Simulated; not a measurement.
# C3H3FSe: results and run times by method

C3H3FSe (SMILES C=CC(F)=[Se]) has 8 atoms, and is taken here as neutral and with spin multiplicity 3, which need not be its ground state. A run at the PBE0/def2-TZVPD level (235 basis functions) needed 63 s, on 2 threads of an Intel Xeon at 2.5 GHz (Skylake/Cascade Lake). Every run below took under five minutes.

Neighbour distances: C–Se 1.77 Å, C–F 1.34 Å, C–C 1.35 to 1.45 Å, C–H 1.09 Å. Single point, computed with an electronic-structure code. Settings: def2-TZVPD (235 functions); unrestricted. PBE0 took 63 s on 2 threads of an Intel Xeon at 2.5 GHz (Skylake/Cascade Lake). Result: energy −2616.97477 hartree.

Another geometry was used too. Neighbour distances: C–Se 1.76 Å, C–F 1.34 Å, C–C 1.34 to 1.43 Å, C–H 1.08 Å. Single point, run with an electronic-structure code. Settings: def2-SVP (103 functions); unrestricted; no search from other starts. r²SCAN-D4 took 9.0 s on 2 threads of an Intel Xeon at 2.5 GHz (Skylake/Cascade Lake). Result: energy −2616.83526 hartree.

The PBE0/def2-TZVPD run was launched with `dft run input.yaml --threads 2 --pin off --max-ram 4350MiB --events-out events.jsonl --progress --plain --runs-dir runs`.

Times are wall-clock times, each measured once on a host shared with other jobs, which makes it rough. The times of the program are those of a development build of December 2026. Unless noted, its times include a search for a lower state from other starts. Results belong to these settings; their convergence is not shown here.
